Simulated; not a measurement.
# How long does CCSD(T) take for SiH3S2F?

SiH3S2F (SMILES F[SiH2]SS) has 7 atoms, and is taken here as neutral and with spin multiplicity 1. A run at the CCSD(T)/def2-TZVPP level (199 basis functions) finished in 55 s, on 2 threads of an Intel Xeon Platinum 8488C (Sapphire Rapids). Every run below took under a minute.

Neighbour distances include: S–S 2.07 Å, Si–S 2.13 Å, Si–F 1.60 Å, S–H 1.35 Å. Single points, run with an electronic-structure code. Hardware for each run: 2 threads of an Intel Xeon Platinum 8488C (Sapphire Rapids).

| Method | Basis | Energy (hartree) | Correlation energy (hartree) | HOMO–LUMO gap (eV) | Dipole (D) | Wall time | Notes |
| --- | --- | --- | --- | --- | --- | --- | --- |
| LDA | def2-TZVPP (199 functions) | −1183.14568 | – | 3.98 | – | 1.4 s |  |
| BLYP-D4 | def2-TZVPP (199 functions) | −1187.69175 | – | 4.03 | – | 2.3 s |  |
| B97M-V | def2-TZVPP (199 functions) | −1187.38096 | – | 4.69 | – | 7.5 s |  |
| r²SCAN-D4 | def2-TZVPP (199 functions) | −1187.57556 | – | 4.51 | 1.71 | 4.9 s | also forces |
| CAM-B3LYP-D4 | def2-TZVPP (199 functions) | −1187.70426 | – | 8.71 | – | 4.0 s |  |
| HSE06-D4 | def2-TZVPP (199 functions) | −1187.17942 | – | 5.48 | – | 4.2 s |  |
| PBE0-D4 | def2-TZVPP (199 functions) | −1187.20505 | – | 6.26 | – | 3.5 s |  |
| B2PLYP | def2-TZVPP (199 functions) | −1187.26766 | – | – | – | 6.0 s | 16 frozen orbitals |
| MP2 | def2-QZVPP (357 functions) | −1186.18124 | −0.79079 | – | – | 19 s | 16 frozen orbitals |
| RPA@PBE | def2-TZVPP (199 functions) | −1186.49364 | −1.19972 | – | – | 4.3 s | 16 frozen orbitals |
| CCSD(T) | def2-TZVPP (199 functions) | −1186.15283 | −0.79920 | – | – | 55 s | 16 frozen orbitals |

On like hardware and at like settings, B2PLYP/def2-TZVPP took about 4.4 times as long as LDA/def2-TZVPP, RPA@PBE/def2-TZVPP about 3.2 times and CCSD(T)/def2-TZVPP about 40 times. No ratio to LDA/def2-TZVPP is drawn for r²SCAN-D4/def2-TZVPP or MP2/def2-QZVPP, since the runs differ in settings.

The CCSD(T)/def2-TZVPP run was launched with `dft run in.yaml --threads 2 --pin off --events-out ev --progress --plain --max-ram 4352MiB`.

Each time is the wall time of a single run on a shared host, where other jobs can slow it. The program was a development build of December 2026, and later builds may differ in speed. Unless noted, its times include a search for a lower state from other starts. Results belong to these settings; their convergence is not shown here.
